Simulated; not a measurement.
# The cost of calculations on C3H7ClF2Si2

C3H7ClF2Si2 (SMILES CC(=C[SiH](F)F)[SiH2]Cl) has 15 atoms, and is taken here as neutral and with spin multiplicity 1. A run at the CCSD(T)/def2-SVP level (159 basis functions) finished in 19 s, on 4 threads of an AMD EPYC 9R45 (Zen 5). Every run below took under a minute.

Neighbour distances include: Si–Cl 2.08 Å, Si–F 1.62 Å, Si–C 1.85 to 1.88 Å, C–C 1.35 to 1.50 Å. Single points, computed with an electronic-structure code. Each run used 4 threads of an AMD EPYC 9R45 (Zen 5).
- MP2 (def2-TZVPP, 379 functions; 20 frozen orbitals): 6.0 s; energy −1355.69504 hartree, correlation energy −1.41719 hartree
- CCSD(T) (def2-SVP, 159 functions; 20 frozen orbitals): 19 s; energy −1354.71259 hartree, correlation energy −1.19480 hartree

No ratio is drawn from the two times, since the runs differ in settings.

Another geometry was used too. Neighbour distances include: Si–Cl 2.02 Å, Si–F 1.60 to 1.61 Å, Si–C 1.87 to 1.90 Å, C–C 1.34 to 1.49 Å. Single point, run with an electronic-structure code. Settings: def2-SVP (159 functions); no search from other starts. r²SCAN-D4 took 0.95 s on 4 threads of an AMD EPYC 9R45 (Zen 5). Result: energy −1356.75136 hartree.

The CCSD(T)/def2-SVP run was launched with `dft run input.yaml --threads 4 --pin off --max-ram 7830MiB --events-out events.jsonl --progress --plain --runs-dir runs`.

Times are wall-clock times, each measured once on a shared host, where other jobs can slow it. The times of the program are those of a development build of December 2026. Unless noted, its times include a search for a lower state from other starts. Results belong to these settings; their convergence is not shown here.
